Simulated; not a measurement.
# SnHOCl3: results and run times by method

SnHOCl3 has 6 atoms, and is taken here with a charge of −1 and with spin multiplicity 2. A run at the MP2/def2-SVP level (99 basis functions) took 6.6 s, on 1 thread of an Arm Neoverse N1. Every run below took under five minutes.

Neighbour distances: Sn–Cl 2.49 to 2.56 Å, Sn–O 2.01 Å, O–H 0.97 Å. Single points, computed with an electronic-structure code. Settings: def2-SVP (99 functions); unrestricted; core potential. Each one ran with 1 thread of an Arm Neoverse N1.

| Method | Energy (hartree) | Correlation energy (hartree) | Wall time | Notes |
| --- | --- | --- | --- | --- |
| PBE | −1669.80169 | – | 8.1 s |  |
| r²SCAN | −1670.41433 | – | 23 s |  |
| HF | −1666.99578 | – | 5.7 s |  |
| B3LYP | −1670.55819 | – | 15 s |  |
| PBE0-D4 | −1669.92883 | – | 15 s |  |
| ωB97M-V | −1670.31328 | – | 64 s |  |
| MP2 | −1667.67746 | −0.68168 | 6.6 s | 20 frozen orbitals |

No ratio to PBE is drawn for the higher levels, because of searches for a lower state.

The MP2 run was launched with `dft run input.yaml --threads 1 --pin off --max-ram 3480MiB --events-out events.jsonl --progress --plain --runs-dir runs`.

Each time is the wall time of a single run on a host shared with other jobs, which makes it rough. The program was a development build of December 2026, and later builds may differ in speed. Unless noted, its times include a search for a lower state from other starts. The results hold for the settings shown, and need not be converged.
